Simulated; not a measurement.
# What wPBEh and B97 cost for C3H7NO

C3H7NO (SMILES COC=CN) has 12 atoms, and is taken here as neutral and with spin multiplicity 3, which need not be its ground state. A run at the B97/def2-TZVPD level (251 basis functions) finished in 12 s, on 4 threads of an Arm Neoverse V1.

Neighbour distances include: C–O 1.36 to 1.40 Å, C–N 1.40 Å, C–C 1.33 Å, N–H 1.01 Å. Single point, run with an electronic-structure code. Settings: 6-31++G** (132 functions); unrestricted. wPBEh took 11 s on 4 threads of an Arm Neoverse V1. Result: energy −248.06887 hartree.

Another geometry was used too. Neighbour distances include: C–O 1.18 to 1.48 Å, C–N 1.58 Å, C–C 1.80 Å, N–H 1.16 to 1.23 Å. The geometry need not be a minimum. Single point, computed with an electronic-structure code. Settings: def2-TZVPD (251 functions); restricted open-shell; scalar-relativistic. B97 took 12 s on 4 threads of an Arm Neoverse V1. Result: energy −248.17784 hartree.

The B97/def2-TZVPD run was launched with `dft run in.yaml --threads 4 --pin off --events-out ev --progress --plain --max-ram 10444MiB`.

Each time is the wall time of a single run on a host shared with other jobs, which makes it rough. The times of the program are those of a development build of December 2026. Unless noted, its times include a search for a lower state from other starts. Results belong to these settings; their convergence is not shown here.
